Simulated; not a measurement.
Timings for C2H3BK: PBE0 and CCSD(T)

C2H3BK has 7 atoms, and is taken here with a charge of +1 and with spin multiplicity 1. A run at the CCSD(T)/def2-TZVP level (144 basis functions) finished in 65 s, on 1 thread of an AMD EPYC (Zen 3). Every run below took under five minutes.

Neighbour distances include: K–C 3.07 to 3.34 Å, K–B 3.39 Å, C–C 1.24 Å, B–C 1.51 Å. Single points, run with an electronic-structure code. Each run used 1 thread of an AMD EPYC (Zen 3).

Method   Basis                       Energy (hartree)  Correlation energy (hartree)  HOMO–LUMO gap (eV)  Wall time  Notes
PBE0     def2-TZVPD (174 functions)  −702.26548        –                             5.84                19 s       also forces
CCSD(T)  def2-TZVP (144 functions)   −701.74835        −0.60568                      –                   65 s       8 frozen orbitals

No cost ratio is given, since the runs differ in settings.

The CCSD(T)/def2-TZVP run was launched with:
    dft run input.yaml --threads 1 --pin off --max-ram 2610MiB --events-out events.jsonl --progress --plain --runs-dir runs

Each time is the wall time of a single run on a shared host, where other jobs can slow it. The program was a development build of December 2026, and later builds may differ in speed. Unless noted, its times include a search for a lower state from other starts. Results belong to these settings; their convergence is not shown here.
